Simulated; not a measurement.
# CH7BSiSn at 2 levels of theory: results, times and hardware

CH7BSiSn (SMILES CB[SiH]=[SnH2]) has 11 atoms, and is taken here as neutral and with spin multiplicity 1. A run at the r²SCAN-D4/def2-SVP level (107 basis functions) finished in 1.8 s, on 2 threads of an Arm Neoverse V2. Every run below took under ten seconds.

Neighbour distances include: Sn–Si 2.58 Å, B–Si 1.94 Å, B–C 1.57 Å, Sn–H 1.81 to 1.82 Å. Single points, computed with an electronic-structure code. Hardware for each run: 2 threads of an Arm Neoverse V2.

| Method | Basis | Energy (hartree) | Wall time | Notes |
| --- | --- | --- | --- | --- |
| r²SCAN-D4 | def2-SVP (107 functions) | −570.72898 | 1.8 s | no search from other starts; core potential |
| HF | STO-3G (53 functions) | −6314.62760 | 0.36 s |  |

No ratio is drawn from the two times, since the runs differ in settings.

The r²SCAN-D4/def2-SVP run was launched with `dft run input.yaml --threads 2 --pin off --max-ram 4350MiB --events-out events.jsonl --progress --plain --runs-dir runs`.

Times are wall-clock times, each measured once on a host shared with other jobs, which makes it rough. The program was a development build of December 2026, and later builds may differ in speed. Unless noted, its times include a search for a lower state from other starts. The results hold for the settings shown, and need not be converged.
